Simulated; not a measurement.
# Timings for GaGe63: r²SCAN and HSE06

The system is a supercell of composition GaGe63. A run at the HSE06 level (64 atoms, 1×1×1 shifted k mesh) finished in 2.7 min, on one NVIDIA GB300 GPU and 8 threads of an Arm Neoverse V2.

Cell: 64 atoms, edges of 11.351 Å, angles of 90°, 22.85 Å³ per atom. Single points with forces, populations and analysis of states, computed with an electronic-structure code. Settings: a 1×1×1 shifted k mesh; spin-polarised; symmetry off. Each one ran with one NVIDIA GB300 GPU and 8 threads of an Arm Neoverse V2.

| Method | Basis | Gap (eV) | Largest force (eV/Å) | Net moment (μB) | Wall time |
| --- | --- | --- | --- | --- | --- |
| r²SCAN | PAW, 500 eV | 0.07 | 0.066 | 0.95 | 16 s |
| HSE06 | PAW, 420 eV | – | 0.134 | – | 2.7 min |

No cost ratio is given, since the runs differ in settings. At one k point in this cell, the results of HSE06 may be off.

Another structure of this composition, at the start: 64 atoms, edges of 11.349 Å, angles of 90°, 22.84 Å³ per atom. Relaxation of the atoms and part of the cell, run with an electronic-structure code. Settings: plane waves to 500 eV with PAW; a 2×2×2 shifted k mesh; no spin polarisation. r²SCAN took 9.9 min on 8 threads of an Intel Xeon Platinum 8375C (Ice Lake). Result: relaxed volume 22.84 Å³/atom, no gap.

The HSE06 run was launched with `dft run in.yaml --threads 8 --pin off --max-ram 118750MiB --runs-dir r --events-out ev --progress --plain --backend cuda --devices 0,`.

Each time is the wall time of a single run on a host shared with other jobs, which makes it rough. Other jobs may have used the GPU too. The program was a development build of December 2026, and later builds may differ in speed. With spin, its times can include a search for a lower state. Gaps lie between the cell's highest filled and lowest empty level on the k mesh. Results belong to these settings; their convergence is not shown here.
